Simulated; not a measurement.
# CaYb2O3 at 2 levels of theory: results, times and hardware

The system is a crystal of composition CaYb2O3. A run at the r²SCAN level (6 atoms, 12×12×12 k mesh) finished in 77 s, on 1 thread of an Intel Xeon 6975P-C (Granite Rapids). Every run below took under five minutes.

Starting cell: 6 atoms, space group Immm, edges of 5.921 Å, angles of 146.5°, 131.9° and 59.9°, 14.10 Å³ per atom. Relaxation of cell and atoms, computed with an electronic-structure code. Settings: plane waves to 420 eV with PAW; a 12×12×12 k mesh; no spin polarisation. PBE took 2.1 min on 1 thread of an Intel Xeon 6975P-C (Granite Rapids). Result: relaxed volume 14.05 Å³/atom, no gap.

Another cell: 6 atoms, space group Immm, edges of 5.914 Å, angles of 146.5°, 131.9° and 59.9°, 14.05 Å³ per atom. Single point with forces and stress, run with an electronic-structure code. Settings: plane waves to 500 eV with PAW; a 12×12×12 k mesh; no spin polarisation. r²SCAN took 77 s on 1 thread of an Intel Xeon 6975P-C (Granite Rapids). Result: no gap, pressure −3.2 GPa, largest force 0.017 eV/Å.

The r²SCAN run was launched with `dft run input.yaml --threads 1 --pin off --max-ram 2560MiB --backend cpu --events-out ev --progress --plain --runs-dir out`.

Times are wall-clock times, each measured once on a shared host, where other jobs can slow it. The program was a development build of December 2026, and later builds may differ in speed. The results hold for the settings shown, and need not be converged.
